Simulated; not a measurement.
# Mg4H6O7: results and run times by method

Mg4H6O7 has 17 atoms, and is taken here with a charge of −1 and with spin multiplicity 2. A run at the PBE0-D4/def2-TZVP level (381 basis functions) needed 32 s, on 6 threads of an Intel Xeon at 2.7 GHz. Every run below took under a minute.

Neighbour distances include: Mg–Mg 2.78 to 2.94 Å, Mg–O 1.81 to 2.09 Å, O–O 1.54 Å, Mg–H 1.71 Å. Single points, run with an electronic-structure code. Settings: def2-TZVP (381 functions); unrestricted; no search from other starts. Each one ran with 6 threads of an Intel Xeon at 2.7 GHz.

| Method | Energy (hartree) | Wall time | Notes |
| --- | --- | --- | --- |
| PBE-D4 | −1330.14755 | 9.0 s | started from an earlier run |
| LC-ωPBE | −1330.57893 | 13 s | started from an earlier run |
| PBE0-D4 | −1330.20358 | 32 s |  |

No ratio to PBE-D4 is drawn for LC-ωPBE or PBE0-D4, because of different settings or a start from an earlier run. The highest filled level lies above zero in at least one run, where the extra charge is then held only by the finite basis.

The PBE0-D4 run was launched with `dft run in.yaml --threads 6 --pin off --events-out ev --progress --plain --max-ram 7833MiB`.

Each time is the wall time of a single run on a shared host, where other jobs can slow it. The times of the program are those of a development build of December 2026. The results hold for the settings shown, and need not be converged.
